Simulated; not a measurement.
# C7H20GaN at 3 levels of theory: results, times and hardware

C7H20GaN has 29 atoms, and is taken here as neutral and with spin multiplicity 3, which need not be its ground state. A run at the PBE0-D4/def2-TZVP level (416 basis functions) needed 54 s, on 4 threads of an Arm Neoverse V2. Every run below took under five minutes.

Neighbour distances include: Ga–N 2.21 Å, Ga–C 2.01 Å, C–N 1.50 Å, C–C 1.53 to 1.54 Å. Single points, computed with an electronic-structure code. Settings: def2-TZVP (416 functions); unrestricted; no search from other starts. Each one ran with 4 threads of an Arm Neoverse V2.

| Method | Energy (hartree) | Wall time | Notes |
| --- | --- | --- | --- |
| PBE-D4 | −2257.59731 | 21 s | started from an earlier run |
| r²SCAN-D4 | −2258.12086 | 77 s | started from an earlier run |
| PBE0-D4 | −2257.67893 | 54 s |  |

No ratio to PBE-D4 is drawn for r²SCAN-D4 or PBE0-D4, because of different settings or a start from an earlier run.

The PBE0-D4 run was launched with `dft run in.yaml --threads 4 --pin off --events-out ev --progress --plain --max-ram 6963MiB`.

Times are wall-clock times, each measured once on a host shared with other jobs, which makes it rough. The times of the program are those of a development build of December 2026. Results belong to these settings; their convergence is not shown here.
